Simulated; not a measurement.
# Timings for BSiHClF: HF and r²SCAN

BSiHClF (SMILES F[Si]BCl) has 5 atoms, and is taken here as neutral and with spin multiplicity 1. A run at the r²SCAN-D4/def2-SVP level (69 basis functions) needed 0.46 s, on 2 threads of an Intel Xeon 6975P-C (Granite Rapids). Every run below took under ten seconds.

Neighbour distances: Si–F 1.64 Å, B–Cl 1.74 Å, B–Si 1.91 Å, B–H 1.18 Å. Single points, computed with an electronic-structure code. Each one ran with 2 threads of an Intel Xeon 6975P-C (Granite Rapids).
- r²SCAN-D4 (def2-SVP, 69 functions; no search from other starts): 0.46 s; energy −874.53304 hartree
- HF (STO-3G, 29 functions): 0.08 s; energy −863.14741 hartree

No cost ratio is given, since the runs differ in settings.

The r²SCAN-D4/def2-SVP run was launched with `dft run input.yaml --threads 2 --pin off --max-ram 4350MiB --events-out events.jsonl --progress --plain --runs-dir runs`.

Each time is the wall time of a single run on a host shared with other jobs, which makes it rough. The times of the program are those of a development build of December 2026. Unless noted, its times include a search for a lower state from other starts. The results hold for the settings shown, and need not be converged.
